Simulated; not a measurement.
# How long does CCSD(T) take for CH5ClSi?

CH5ClSi has 8 atoms, and is taken here as neutral and with spin multiplicity 1. A run at the CCSD(T)/def2-TZVPP level (185 basis functions) finished in 36 s, on 2 threads of an Arm Neoverse V2. Every run below took under a minute.

Neighbour distances: C–Cl 1.68 Å, Si–H 1.48 to 1.49 Å, C–H 1.11 Å. No bond of normal length joins SiH4 and CHCl, which come within 2.80 Å. Single points, computed with an electronic-structure code. Settings: def2-TZVPP (185 functions). Hardware for each run: 2 threads of an Arm Neoverse V2.

| Method | Energy (hartree) | Correlation energy (hartree) | HOMO–LUMO gap (eV) | Wall time | Notes |
| --- | --- | --- | --- | --- | --- |
| PBE-D4 | −790.28388 | – | – | 1.9 s |  |
| r²SCAN-D4 | −790.59449 | – | – | 3.4 s |  |
| B3LYP-D4 | −790.73772 | – | – | 2.3 s |  |
| PBE0-D4 | −790.35431 | – | 3.76 | 2.4 s |  |
| ωB97M-V | −790.60624 | – | – | 8.0 s |  |
| CCSD(T) | −789.66073 | −0.55611 | – | 36 s | 11 frozen orbitals |

With matching settings and hardware, r²SCAN-D4 took about 1.8 times as long as PBE-D4, ωB97M-V about 4.3 times and CCSD(T) about 19 times.

The CCSD(T) run was launched with `dft run in.yaml --threads 2 --pin off --events-out ev --progress --plain --max-ram 4352MiB`.

Times are wall-clock times, each measured once on a shared host, where other jobs can slow it. The times of the program are those of a development build of December 2026. Unless noted, its times include a search for a lower state from other starts. The results hold for the settings shown, and need not be converged.
